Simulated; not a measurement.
# The cost of calculations on Al3P3H12

Al3P3H12 has 18 atoms, and is taken here as neutral and with spin multiplicity 1. A run at the CCSD(T)/def2-SVP level (168 basis functions) finished in 7.5 s, on 4 threads of an Intel Xeon 6975P-C (Granite Rapids), building on an earlier run. Every run below took under ten seconds.

Neighbour distances: Al–P 2.44 Å, P–H 1.42 Å, Al–H 1.59 Å. Single points, run with an electronic-structure code. Settings: no search from other starts. Each one ran with 4 threads of an Intel Xeon 6975P-C (Granite Rapids).

| Method | Basis | Energy (hartree) | Correlation energy (hartree) | HOMO–LUMO gap (eV) | Wall time | Notes |
| --- | --- | --- | --- | --- | --- | --- |
| PBE-D4 | def2-TZVP (294 functions) | −1757.78821 | – | 4.71 | 2.5 s | started from an earlier run |
| r²SCAN-D4 | def2-TZVP (294 functions) | −1758.52637 | – | 5.15 | 4.2 s | started from an earlier run |
| HF | 6-31G (102 functions) | −1754.72745 | – | 12.84 | 0.55 s |  |
| B3LYP-D4 | 6-31G (102 functions) | −1758.54986 | – | 7.08 | 1.2 s |  |
| CAM-B3LYP-D4 | def2-TZVP (294 functions) | −1758.72849 | – | 9.01 | 6.0 s | started from an earlier run |
| PBE0-D4 | def2-TZVP (294 functions) | −1757.96355 | – | 6.65 | 4.3 s | started from an earlier run |
| B2PLYP | def2-TZVP (294 functions) | −1757.92482 | – | – | 7.5 s | 30 frozen orbitals; started from an earlier run |
| MP2 | def2-TZVP (294 functions) | −1755.79366 | −0.70894 | – | 4.6 s | 30 frozen orbitals; started from an earlier run |
| RPA@PBE | def2-TZVP (294 functions) | −1756.38812 | −1.40068 | – | 6.0 s | 30 frozen orbitals; started from an earlier run |
| CCSD(T) | def2-SVP (168 functions) | −1755.20824 | −0.72498 | – | 7.5 s | 30 frozen orbitals; started from an earlier run |

No ratio to PBE-D4/def2-TZVP is drawn for the higher levels, because of different settings or a start from an earlier run.

The CCSD(T)/def2-SVP run was launched with `dft run in.yaml --threads 4 --pin off --events-out ev --progress --plain --max-ram 4787MiB`.

Times are wall-clock times, each measured once on a host shared with other jobs, which makes it rough. The times of the program are those of a development build of December 2026. Results belong to these settings; their convergence is not shown here.
